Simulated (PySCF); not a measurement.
# Timings for C2H6BNO2Si: HSE06 and PBE0

C2H6BNO2Si (SMILES N#CC[SiH2]B(O)O) has 13 atoms, and is taken here as neutral and with spin multiplicity 1. An NMR calculation at the PBE0/pcSseg-1 level (156 basis functions) needed 15 s in PySCF, on 1 thread of an Arm Neoverse V1. Every run below took under a minute.

Neighbour distances include: Si–C 1.93 Å, B–Si 1.97 Å, C–N 1.15 Å, B–O 1.35 Å. NMR calculation, computed with PySCF 2.14.0 (with in-house routines). Settings: pcSseg-1 (156 functions); density fitting. PBE0 took 15 s on 1 thread of an Arm Neoverse V1. Result: mean C shielding 127.6 ppm, mean H shielding 28.45 ppm, HOMO–LUMO gap 7.88 eV.

Another geometry was used too. Neighbour distances include: Si–C 1.94 Å, B–Si 1.96 Å, C–N 1.15 Å, B–O 1.35 to 1.41 Å. NMR calculation, run with PySCF 2.14.0 (with in-house routines). Settings: pcSseg-1 (156 functions); density fitting. HSE06 took 30 s on 1 thread of an Arm Neoverse V1. Result: mean C shielding 122.4 ppm, mean H shielding 28.21 ppm, HOMO–LUMO gap 7.11 eV.

Times are wall-clock times, each measured once on a shared host, where other jobs can slow it. The results hold for the settings shown, and need not be converged.
